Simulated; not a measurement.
Timings for Ga2GeO5: PBE and r²SCAN

The system is a crystal of composition Ga2GeO5. A run at the r²SCAN level (16 atoms, 10×4×4 k mesh) took 4.5 min, on 1 thread of an Intel Xeon at 2.5 GHz (Skylake/Cascade Lake).

Cell: 16 atoms, space group Pmc2_1, edges of 3.061, 7.878 and 8.263 Å, angles of 90°, 12.45 Å³ per atom. Single points with forces and stress, computed with an electronic-structure code. Settings: no spin polarisation. Each run used 1 thread of an Intel Xeon at 2.5 GHz (Skylake/Cascade Lake).

Method  Basis        k mesh  Gap (eV)  Pressure (GPa)  Largest force (eV/Å)  Wall time
PBE     PAW, 420 eV  4×2×2   1.96      0.0             0.005                 22 s
r²SCAN  PAW, 500 eV  10×4×4  2.60      −7.1            0.418                 4.5 min

No cost ratio is given, since the runs differ in settings.

The r²SCAN run was launched with:
    dft run input.yaml --threads 1 --pin off --max-ram 2560MiB --backend cpu --events-out ev --progress --plain --runs-dir out

Each time is the wall time of a single run on a host shared with other jobs, which makes it rough. The program was a development build of December 2026, and later builds may differ in speed. Gaps are read on the k mesh, which can miss the band edges. The results hold for the settings shown, and need not be converged.
